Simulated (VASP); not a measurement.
# How long does r²SCAN take for MgY2S4?

The system is a crystal of composition MgY2S4. A run at the r²SCAN level (14 atoms, 5×5×5 k mesh) took 21 min in VASP, with 1 MPI rank on an AMD EPYC 9R45 (Zen 5).

Cell: 14 atoms, space group Fd-3m, edges of 7.878 Å, angles of 60°, 24.70 Å³ per atom. Single points with forces, stress and field gradients, run with VASP 6.6.1. Settings: plane waves to 520 eV with PAW (Mg, S, Y_sv); a 5×5×5 k mesh; no spin polarisation. Hardware for each run: 1 MPI rank on an AMD EPYC 9R45 (Zen 5).
- PBE: 10 min; gap 1.79 eV, pressure 0.4 GPa, largest force 0.004 eV/Å
- r²SCAN: 21 min; gap 2.28 eV, pressure −0.1 GPa, largest force 0.043 eV/Å

No cost ratio is given, since the runs differ in settings. From PBE to r²SCAN the gap goes from 1.79 to 2.28 eV. The time of r²SCAN includes a first step with PBE, which took 3.3 min.

Each step of the r²SCAN run was launched with `mpirun -np 1 vasp_std > vasp.out`.

Times are wall-clock times, each measured once on a host shared with other jobs, which makes it rough. Gaps are read on the k mesh, which can miss the band edges. Results belong to these settings; their convergence is not shown here.
